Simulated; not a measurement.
CH3BrCd at 3 levels of theory: results, times and hardware

CH3BrCd has 6 atoms, and is taken here as neutral and with spin multiplicity 3, which need not be its ground state. A run at the PBE0-D4/def2-TZVP level (137 basis functions) finished in 8.5 s, on 4 threads of an Intel Xeon Platinum 8488C (Sapphire Rapids). Every run below took under a minute.

Neighbour distances: Cd–Br 2.43 Å, Cd–C 2.10 Å, C–H 1.09 Å. Single points, computed with an electronic-structure code. Settings: def2-TZVP (137 functions); unrestricted; no search from other starts; core potential. Each one ran with 4 threads of an Intel Xeon Platinum 8488C (Sapphire Rapids).

Method     Energy (hartree)  Wall time  Notes
PBE-D4     −2781.27990       8.0 s      started from an earlier run
r²SCAN-D4  −2781.73367       18 s       started from an earlier run
PBE0-D4    −2781.35921       8.5 s

No ratio to PBE-D4 is drawn for r²SCAN-D4 or PBE0-D4, because of different settings or a start from an earlier run.

The PBE0-D4 run was launched with:
    dft run in.yaml --threads 4 --pin off --events-out ev --progress --plain --max-ram 3916MiB

Times are wall-clock times, each measured once on a host shared with other jobs, which makes it rough. The times of the program are those of a development build of December 2026. The results hold for the settings shown, and need not be converged.
